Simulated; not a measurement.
# The cost of calculations on C31H19F3O5

C31H19F3O5 has 58 atoms, and is taken here with a charge of −1 and with spin multiplicity 2. A run at the PBE0-D4/def2-SVP level (641 basis functions) took 9.0 s, on one NVIDIA H100 GPU and 2 threads of an AMD EPYC 7R13 (Zen 3). Every run below took under ten seconds.

Neighbour distances: C–F 1.31 to 1.35 Å, C–O 1.35 to 1.41 Å, C–C 1.35 to 1.46 Å, C–H 1.09 to 1.10 Å. Single points, computed with an electronic-structure code. Settings: def2-SVP (641 functions); unrestricted; no search from other starts; density fitting. Each run used one NVIDIA H100 GPU and 2 threads of an AMD EPYC 7R13 (Zen 3).

| Method | Energy (hartree) | Wall time | Notes |
| --- | --- | --- | --- |
| PBE-D4 | −1864.94906 | 6.5 s | started from an earlier run |
| PBE0-D4 | −1865.00092 | 9.0 s |  |

No ratio is drawn from the two times, since the runs differ in settings. The highest filled level lies above zero in at least one run, where the extra charge is then held only by the finite basis.

The PBE0-D4 run was launched with `dft run in.yaml --threads 2 --pin off --events-out ev --progress --plain --max-ram 32768MiB --backend cuda --devices 0, --max-vram 18GiB`.

Times are wall-clock times, each measured once on a host shared with other jobs, which makes it rough. Other jobs may have used the GPU too. The program was a development build of December 2026, and later builds may differ in speed. The results hold for the settings shown, and need not be converged.
